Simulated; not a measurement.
# CH3ISi at 6 levels of theory: results, times and hardware

CH3ISi has 6 atoms, and is taken here as neutral and with spin multiplicity 1. A run at the CCSD(T)/def2-TZVPP level (165 basis functions) took 34 s, on 2 threads of an Intel Xeon Platinum 8259CL (Cascade Lake). Every run below took under a minute.

Neighbour distances: Si–I 2.49 Å, Si–C 1.89 Å, C–H 1.09 to 1.10 Å. Single points, run with an electronic-structure code. Settings: def2-TZVPP (165 functions); core potential. Hardware for each run: 2 threads of an Intel Xeon Platinum 8259CL (Cascade Lake).

| Method | Energy (hartree) | Correlation energy (hartree) | HOMO–LUMO gap (eV) | Wall time | Notes |
| --- | --- | --- | --- | --- | --- |
| PBE-D4 | −626.92650 | – | – | 1.8 s |  |
| r²SCAN-D4 | −627.19994 | – | – | 3.2 s |  |
| B3LYP-D4 | −627.26598 | – | – | 2.4 s |  |
| PBE0-D4 | −626.98352 | – | 3.81 | 2.4 s |  |
| ωB97M-V | −627.07797 | – | – | 6.5 s |  |
| CCSD(T) | −626.03033 | −0.79527 | – | 34 s | 10 frozen orbitals |

On like hardware and at like settings, r²SCAN-D4 took about 1.8 times as long as PBE-D4, ωB97M-V about 3.6 times and CCSD(T) about 19 times.

The CCSD(T) run was launched with `dft run in.yaml --threads 2 --pin off --events-out ev --progress --plain --max-ram 4352MiB`.

Times are wall-clock times, each measured once on a shared host, where other jobs can slow it. The times of the program are those of a development build of December 2026. Unless noted, its times include a search for a lower state from other starts. The results hold for the settings shown, and need not be converged.
